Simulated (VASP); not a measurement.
# What PBE and r²SCAN cost for Zr2Zn2N

The system is a crystal of composition Zr2Zn2N. A run at the r²SCAN level (5 atoms, 6×6×10 k mesh) needed 9.6 min in VASP, with 1 MPI rank on an AMD EPYC (Zen 5). Every run below took under ten minutes.

Cell: 5 atoms, space group Cmmm, edges of 5.042, 5.042 and 3.176 Å, angles of 90°, 90° and 100.5°, 15.88 Å³ per atom. Single points with forces and stress, run with VASP 6.6.1. Settings: a 6×6×10 k mesh; no spin polarisation.

| Method | Basis | Gap (eV) | Pressure (GPa) | Largest force (eV/Å) | Wall time | Hardware |
| --- | --- | --- | --- | --- | --- | --- |
| PBE | PAW (N, Zn, Zr_sv), 600 eV | none | 0.2 | 0.029 | 3.4 min | 1 MPI rank, Intel Xeon |
| r²SCAN | PAW (N, Zn, Zr_sv), 660 eV | none | −1.7 | 0.088 | 9.6 min | 1 MPI rank, AMD EPYC (Zen 5) |

No cost ratio is given, since the runs differ in hardware and settings. The time of r²SCAN includes a first step with PBE, which took 2.4 min.

Each step of the r²SCAN run was launched with `mpirun -np 1 vasp_std > vasp.out`.

Each time is the wall time of a single run on a host shared with other jobs, which makes it rough. Results belong to these settings; their convergence is not shown here.
